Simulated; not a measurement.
# C3H6CuF: results and run times by method

C3H6CuF has 11 atoms, and is taken here as neutral and with spin multiplicity 1. A run at the r²SCAN-D4/def2-SVP level (117 basis functions) finished in 2.8 s, on 2 threads of an Arm Neoverse V1.

Neighbour distances include: Cu–F 1.69 Å, Cu–C 2.41 Å, C–C 1.21 to 1.44 Å, Cu–H 1.37 to 1.38 Å. Single points, computed with an electronic-structure code. Hardware for each run: 2 threads of an Arm Neoverse V1.

| Method | Basis | Energy (hartree) | Wall time | Notes |
| --- | --- | --- | --- | --- |
| r²SCAN-D4 | def2-SVP (117 functions) | −1857.64939 | 2.8 s | no search from other starts |
| HF | STO-3G (44 functions) | −1833.88750 | 1.4 s |  |

No ratio is drawn from the two times, since the runs differ in settings.

The r²SCAN-D4/def2-SVP run was launched with `dft run input.yaml --threads 2 --pin off --max-ram 4350MiB --events-out events.jsonl --progress --plain --runs-dir runs`.

Each time is the wall time of a single run on a host shared with other jobs, which makes it rough. The program was a development build of December 2026, and later builds may differ in speed. Unless noted, its times include a search for a lower state from other starts. Results belong to these settings; their convergence is not shown here.
